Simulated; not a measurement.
The cost of calculations on TlBr3

The system is a crystal of composition TlBr3. A relaxation of cell and atoms at the r²SCAN level (4 atoms, 8×8×8 k mesh) finished in 2.3 min, on 1 thread of an Arm Neoverse V2.

Starting cell: 4 atoms, space group Pm-3m, edges of 5.714 Å, angles of 90°, 46.63 Å³ per atom. Relaxations of cell and atoms, run with an electronic-structure code. Settings: an 8×8×8 k mesh; no spin polarisation.

Method  Basis        Relaxed volume (Å³/atom)  Gap (eV)  Wall time  Hardware
PBE     PAW, 420 eV  31.53                     none      12 s       1 thread, AMD EPYC 9R45 (Zen 5)
r²SCAN  PAW, 500 eV  30.42                     none      2.3 min    1 thread, Arm Neoverse V2

No ratio is drawn from the two times, since the runs differ in hardware and settings.

The r²SCAN run was launched with:
    dft run input.yaml --threads 1 --pin off --max-ram 2560MiB --backend cpu --events-out ev --progress --plain --runs-dir out

Times are wall-clock times, each measured once on a shared host, where other jobs can slow it. The times of the program are those of a development build of December 2026. Results belong to these settings; their convergence is not shown here.
